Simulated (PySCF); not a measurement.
# What ωB97X-D and PBE0 cost for C9H11F3

C9H11F3 has 23 atoms, and is taken here as neutral and with spin multiplicity 1. An NMR calculation at the PBE0/pcSseg-1 level (259 basis functions) needed 74 s in PySCF, on 1 thread of an Arm Neoverse V2. Every run below took under five minutes.

Neighbour distances: C–F 1.34 Å, C–C 1.34 to 1.86 Å, C–H 1.09 to 1.10 Å. NMR calculations, computed with PySCF 2.14.0 (with in-house routines). Settings: pcSseg-1 (259 functions); density fitting. Each one ran with 1 thread of an Arm Neoverse V2.
- PBE0 (continuum solvent, chloroform): 74 s; mean C shielding 112.5 ppm, mean H shielding 28.84 ppm, HOMO–LUMO gap 7.44 eV
- ωB97X-D: 95 s; mean C shielding 112.6 ppm, mean H shielding 29.07 ppm, HOMO–LUMO gap 11.08 eV

No ratio is drawn from the two times, since the runs differ in settings.

Times are wall-clock times, each measured once on a host shared with other jobs, which makes it rough. Results belong to these settings; their convergence is not shown here.
